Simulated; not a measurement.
# What LDA and PBE0 cost for CH4Cl2Sn

CH4Cl2Sn has 8 atoms, and is taken here as neutral and with spin multiplicity 1. A geometry optimisation at the PBE0/def2-SVP level (96 basis functions) finished in 85 s, on 2 threads of an Arm Neoverse V1. Every run below took under five minutes.

Neighbour distances at the start: Sn–Cl 2.40 Å, Sn–C 2.19 Å, Cl–H 1.33 Å, C–H 1.10 Å. No bond of normal length joins CH3ClSn and HCl, which come within 2.94 Å. Geometry optimisation, computed with an electronic-structure code. Settings: def2-SVP (96 functions); core potential. PBE0 took 85 s on 2 threads of an Arm Neoverse V1. Result: energy −1174.60001 hartree, dipole 2.21 D.

Neighbour distances at the start: Sn–Cl 2.39 Å, Sn–C 2.17 Å, Cl–H 1.35 Å, C–H 1.11 to 1.12 Å. No bond of normal length joins CH3ClSn and HCl, which come within 2.94 Å. Geometry optimisation, computed with an electronic-structure code. Settings: def2-SVP (96 functions); core potential. LDA took 53 s on 2 threads of an Intel Xeon Platinum 8488C (Sapphire Rapids). Result: energy −1171.23982 hartree, dipole 1.73 D.

The PBE0 run was launched with `dft run input.yaml --threads 2 --pin off --max-ram 3072MiB --backend cpu --events-out ev --progress --plain --runs-dir out`.

Each time is the wall time of a single run on a shared host, where other jobs can slow it. The times of the program are those of a development build of December 2026. Unless noted, its times include a search for a lower state from other starts. Results belong to these settings; their convergence is not shown here.
